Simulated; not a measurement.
# What r²SCAN and CCSD(T) cost for C5H8OSi

C5H8OSi (SMILES Cc1occc1[SiH3]) has 15 atoms, and is taken here as neutral and with spin multiplicity 1. A run at the CCSD(T)/def2-SVP level (142 basis functions) needed 14 s, on 2 threads of an Intel Xeon 6975P-C (Granite Rapids). Every run below took under a minute.

Neighbour distances include: Si–C 1.86 Å, C–O 1.36 Å, C–C 1.36 to 1.48 Å, Si–H 1.49 to 1.50 Å. Single points, computed with an electronic-structure code. Each one ran with 2 threads of an Intel Xeon 6975P-C (Granite Rapids).
- MP2 (def2-TZVPP, 340 functions; 11 frozen orbitals): 11 s; energy −559.04673 hartree, correlation energy −1.16608 hartree
- CCSD(T) (def2-SVP, 142 functions; 11 frozen orbitals): 14 s; energy −558.52168 hartree, correlation energy −1.04461 hartree

No ratio is drawn from the two times, since the runs differ in settings.

Another geometry was used too. Neighbour distances include: Si–C 1.87 Å, C–O 1.35 Å, C–C 1.36 to 1.49 Å, Si–H 1.46 to 1.47 Å. Single point, run with an electronic-structure code. Settings: def2-SVP (142 functions); no search from other starts. r²SCAN-D4 took 1.6 s on 2 threads of an Intel Xeon 6975P-C (Granite Rapids). Result: energy −559.56976 hartree, HOMO–LUMO gap 4.97 eV.

The CCSD(T)/def2-SVP run was launched with `dft run input.yaml --threads 2 --pin off --max-ram 5220MiB --events-out events.jsonl --progress --plain --runs-dir runs`.

Each time is the wall time of a single run on a host shared with other jobs, which makes it rough. The times of the program are those of a development build of December 2026. Unless noted, its times include a search for a lower state from other starts. Results belong to these settings; their convergence is not shown here.
